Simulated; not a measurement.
# NbAl31O48 at 3 levels of theory: results, times and hardware

The system is a supercell of composition NbAl31O48. A run at the HSE06 level (80 atoms, 1×1×1 k mesh) finished in 51 s, on one NVIDIA H100 GPU and 4 threads of an AMD EPYC 7R13 (Zen 3), building on an earlier run.

Cell: 80 atoms, edges of 10.361 Å, angles of 55.3°, 8.76 Å³ per atom. Single points with forces, computed with an electronic-structure code. Settings: a 1×1×1 k mesh; spin-polarised; total moment held. Each one ran with one NVIDIA H100 GPU and 4 threads of an AMD EPYC 7R13 (Zen 3).

| Method | Basis | Gap (eV) | Largest force (eV/Å) | Net moment (μB) | Wall time | Notes |
| --- | --- | --- | --- | --- | --- | --- |
| PBE | PAW (an earlier set), 420 eV | 0.37 | 0.011 | 2.00 | 4.3 s | started from an earlier run |
| r²SCAN | PAW (an earlier set), 500 eV | 0.87 | 0.158 | 2.00 | 8.5 s |  |
| HSE06 | PAW (an earlier set), 420 eV | 2.19 | 0.134 | 2.00 | 51 s | started from an earlier run; also populations, field gradients and analysis of states |

No ratio to PBE is drawn for r²SCAN or HSE06, since the runs differ in settings. From PBE to HSE06 the gap goes from 0.37 to 2.19 eV.

Times are wall-clock times, each measured once on a shared host, where other jobs can slow it. Other jobs may have used the GPU too. The times of the program are those of a development build of December 2026. With spin, its times can include a search for a lower state. Gaps lie between the cell's highest filled and lowest empty level on the k mesh. The 1×1×1 mesh is coarse, and a denser one would cost more. The results hold for the settings shown, and need not be converged.
